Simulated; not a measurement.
# InSiNH5F3: results and run times by method

InSiNH5F3 (SMILES F[Si](F)(F)[NH2+][InH3-]) has 11 atoms, and is taken here as neutral and with spin multiplicity 3, which need not be its ground state. A run at the PBE0/def2-SVPD level (185 basis functions) needed 50 s, on 2 threads of an Intel Xeon 6975P-C (Granite Rapids). Every run below took under a minute.

Neighbour distances include: In–N 2.52 Å, Si–F 1.59 to 1.60 Å, Si–N 1.73 Å, In–H 1.74 Å. Single point, run with an electronic-structure code. Settings: def2-SVPD (185 functions); unrestricted; core potential. PBE0 took 50 s on 2 threads of an Intel Xeon 6975P-C (Granite Rapids). Result: energy −836.09093 hartree.

Another geometry was used too. Neighbour distances include: In–N 2.53 Å, Si–F 1.57 to 1.58 Å, Si–N 1.72 Å, In–H 1.70 to 1.71 Å. Single point, run with an electronic-structure code. Settings: def2-SVP (125 functions); unrestricted; no search from other starts; core potential. r²SCAN-D4 took 3.3 s on 2 threads of an Intel Xeon 6975P-C (Granite Rapids). Result: energy −836.41954 hartree.

The PBE0/def2-SVPD run was launched with `dft run input.yaml --threads 2 --pin off --max-ram 5220MiB --events-out events.jsonl --progress --plain --runs-dir runs`.

Times are wall-clock times, each measured once on a shared host, where other jobs can slow it. The times of the program are those of a development build of December 2026. Unless noted, its times include a search for a lower state from other starts. The results hold for the settings shown, and need not be converged.
